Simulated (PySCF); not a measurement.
# C5H10S at 3 levels of theory: results, times and hardware

C5H10S (SMILES SCC1CCC1) has 16 atoms, and is taken here as neutral and with spin multiplicity 1. An NMR calculation at the PBE0/pcSseg-1 level (159 basis functions) needed 15 s in PySCF, on 1 thread of an Arm Neoverse V1.

Neighbour distances: C–S 1.83 Å, C–C 1.51 to 1.54 Å, S–H 1.33 Å, C–H 1.09 Å. NMR calculations, computed with PySCF 2.14.0 (with in-house routines). Settings: density fitting. Each one ran with 1 thread of an Arm Neoverse V1.

| Method | Basis | Mean C shielding (ppm) | Mean H shielding (ppm) | HOMO–LUMO gap (eV) | Wall time | Notes |
| --- | --- | --- | --- | --- | --- | --- |
| KT3 | aug-cc-pVDZ (232 functions) | 163.0 | 29.69 | 4.87 | 24 s | continuum solvent, benzene |
| OLYP | pcSseg-1 (159 functions) | 151.7 | 29.66 | 5.43 | 29 s | continuum solvent, cyclohexane; also field gradients |
| PBE0 | pcSseg-1 (159 functions) | 157.6 | 29.64 | 7.73 | 15 s | continuum solvent, chloroform |

No ratio to KT3/aug-cc-pVDZ is drawn for PBE0/pcSseg-1, since the runs differ in settings.

Times are wall-clock times, each measured once on a shared host, where other jobs can slow it. The results hold for the settings shown, and need not be converged.
